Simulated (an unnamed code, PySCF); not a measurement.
# C6H8OS: results and run times by method

C6H8OS (SMILES COc1csc(C)c1) has 16 atoms, and is taken here as neutral and with spin multiplicity 1. A run at the CCSD(T)/def2-SVP level (156 basis functions) took 2.1 min in the unnamed code, on 2 threads of an Arm Neoverse V1.

Neighbour distances: C–S 1.74 to 1.75 Å, C–O 1.36 to 1.41 Å, C–C 1.38 to 1.50 Å, C–H 1.09 to 1.11 Å. Single points, run with the unnamed code. Each one ran with 2 threads of an Arm Neoverse V1.
- MP2 (def2-TZVPP, 371 functions; 12 frozen orbitals): 37 s; energy −705.74597 hartree, correlation energy −1.39355 hartree
- CCSD(T) (def2-SVP, 156 functions; 12 frozen orbitals): 2.1 min; energy −705.09835 hartree, correlation energy −1.23101 hartree

No ratio is drawn from the two times, since the runs differ in settings.

Another geometry was used too. Neighbour distances: C–S 1.72 to 1.73 Å, C–O 1.36 to 1.41 Å, C–C 1.36 to 1.49 Å, C–H 1.07 to 1.10 Å. NMR calculation, run with PySCF 2.14.0 (with in-house routines). Settings: pcSseg-1 (183 functions); density fitting; PBE0. Result: mean C shielding 84.6 ppm, mean H shielding 27.70 ppm, HOMO–LUMO gap 5.73 eV.

Neighbour distances: C–S 1.72 to 1.73 Å, C–O 1.36 to 1.41 Å, C–C 1.36 to 1.49 Å, C–H 1.07 to 1.10 Å. Single point, run with the unnamed code. Settings: def2-SVP (156 functions); no search from other starts. r²SCAN-D4 took 5.7 s on 2 threads of an Arm Neoverse V1. Result: energy −706.29053 hartree, HOMO–LUMO gap 4.18 eV.

The CCSD(T)/def2-SVP run was launched with `dft run input.yaml --threads 2 --pin off --max-ram 5220MiB --events-out events.jsonl --progress --plain --runs-dir runs`.

Times are wall-clock times, each measured once on a shared host, where other jobs can slow it. The times of the unnamed code are those of a development build of December 2026. Unless noted, its times include a search for a lower state from other starts. The results hold for the settings shown, and need not be converged.
